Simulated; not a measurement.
Timings for C4H4O2: B3LYP5 and HSE06

C4H4O2 (SMILES C#CC(=O)OC) has 10 atoms, and is taken here as neutral and with spin multiplicity 3, which need not be its ground state. A run at the HSE06-D3(BJ)-ATM/cc-pVDZ level (104 basis functions) needed 3.1 s, on 4 threads of an Intel Xeon Platinum 8488C (Sapphire Rapids). Every run below took under ten seconds.

Neighbour distances: C–O 1.20 to 1.43 Å, C–C 1.20 to 1.45 Å, C–H 1.07 to 1.09 Å. Single points, computed with an electronic-structure code. Settings: cc-pVDZ (104 functions); unrestricted. Each one ran with 4 threads of an Intel Xeon Platinum 8488C (Sapphire Rapids).

Method            Energy (hartree)  Dipole (D)  Wall time  Notes
B3LYP5            −304.88901        –           2.3 s
HSE06-D3(BJ)-ATM  −304.69789        1.29        3.1 s      density fitting; also forces

No ratio is drawn from the two times, since the runs differ in settings.

The HSE06-D3(BJ)-ATM run was launched with:
    dft run in.yaml --threads 4 --pin off --events-out ev --progress --plain --max-ram 10444MiB

Each time is the wall time of a single run on a shared host, where other jobs can slow it. The times of the program are those of a development build of December 2026. Unless noted, its times include a search for a lower state from other starts. The results hold for the settings shown, and need not be converged.
